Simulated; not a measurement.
# How long does r²SCAN take for C2HSe?

C2HSe (SMILES [C]=C[Se-]) has 4 atoms, and is taken here with a charge of −1 and with spin multiplicity 1. A run at the r²SCAN-D4/def2-SVPD level (89 basis functions) needed 3.6 s, on 2 threads of an AMD EPYC (Zen 3). Every run below took under ten seconds.

Neighbour distances: C–Se 1.88 Å, C–C 1.28 Å, C–H 1.11 Å. Single points, computed with an electronic-structure code. Each one ran with 2 threads of an AMD EPYC (Zen 3).
- r²SCAN-D4 (def2-SVPD, 89 functions; no search from other starts): 3.6 s; energy −2477.88335 hartree
- HF (STO-3G, 29 functions): 0.70 s; energy −2448.66076 hartree

No ratio is drawn from the two times, since the runs differ in settings.

The r²SCAN-D4/def2-SVPD run was launched with `dft run input.yaml --threads 2 --pin off --max-ram 4350MiB --events-out events.jsonl --progress --plain --runs-dir runs`.

Each time is the wall time of a single run on a shared host, where other jobs can slow it. The program was a development build of December 2026, and later builds may differ in speed. Unless noted, its times include a search for a lower state from other starts. Results belong to these settings; their convergence is not shown here.
